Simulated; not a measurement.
Timings for CH7BrGeSi: r²SCAN, CCSD(T) and more

CH7BrGeSi (SMILES C[SiH]([GeH3])Br) has 11 atoms, and is taken here as neutral and with spin multiplicity 1. A run at the CCSD(T)/def2-SVP level (131 basis functions) finished in 31 s, on 2 threads of an Arm Neoverse V2. Every run below took under a minute.

Neighbour distances include: Si–Br 2.27 Å, Ge–Si 2.40 Å, Si–C 1.89 Å, Ge–H 1.54 to 1.55 Å. Single points, run with an electronic-structure code. Each run used 2 threads of an Arm Neoverse V2.

Method   Basis                       Energy (hartree)  Correlation energy (hartree)  HOMO–LUMO gap (eV)  Dipole (D)  Wall time  Notes
PBE0     def2-TZVPD (254 functions)  −4982.31804       –                             7.22                1.97        17 s       also forces
MP2      def2-TZVPP (267 functions)  −4979.58857       −0.84146                      –                   –           11 s       24 frozen orbitals
CCSD(T)  def2-SVP (131 functions)    −4978.79079       −0.77253                      –                   –           31 s       24 frozen orbitals

No ratio to PBE0/def2-TZVPD is drawn for MP2/def2-TZVPP or CCSD(T)/def2-SVP, since the runs differ in settings.

Another geometry was used too. Neighbour distances include: Si–Br 2.24 Å, Ge–Si 2.34 Å, Si–C 1.89 Å, Ge–H 1.49 to 1.50 Å. Single point, run with an electronic-structure code. Settings: def2-SVP (131 functions); no search from other starts. r²SCAN-D4 took 1.4 s on 2 threads of an Intel Xeon 6975P-C (Granite Rapids). Result: energy −4982.26213 hartree, HOMO–LUMO gap 6.13 eV.

The CCSD(T)/def2-SVP run was launched with:
    dft run input.yaml --threads 2 --pin off --max-ram 4350MiB --events-out events.jsonl --progress --plain --runs-dir runs

Each time is the wall time of a single run on a shared host, where other jobs can slow it. The program was a development build of December 2026, and later builds may differ in speed. Unless noted, its times include a search for a lower state from other starts. Results belong to these settings; their convergence is not shown here.
